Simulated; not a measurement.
# What r²SCAN and HSE06 cost for Ga32As32H

The system is a supercell of composition Ga32As32H with a charge of −1 per cell. A run at the HSE06 level (65 atoms, 1×1×1 shifted k mesh) needed 75 s, on one NVIDIA GB300 GPU and 8 threads of an Arm Neoverse V2. Every run below took under five minutes.

Cell: 65 atoms, edges of 11.320 Å, angles of 90°, 22.32 Å³ per atom. Single points with forces, populations and analysis of states, run with an electronic-structure code. Settings: a 1×1×1 shifted k mesh; no spin polarisation; symmetry off. Each run used one NVIDIA GB300 GPU and 8 threads of an Arm Neoverse V2.
- r²SCAN (plane waves to 500 eV with PAW): 9.0 s; gap 0.38 eV, largest force 0.364 eV/Å
- HSE06 (plane waves to 420 eV with PAW): 75 s; largest force 0.454 eV/Å

No cost ratio is given, since the runs differ in settings. At one k point in this cell, the results of HSE06 may be off.

Each time is the wall time of a single run on a host shared with other jobs, which makes it rough. Other jobs may have used the GPU too. The program was a development build of December 2026, and later builds may differ in speed. Gaps lie between the cell's highest filled and lowest empty level on the k mesh. The results hold for the settings shown, and need not be converged.
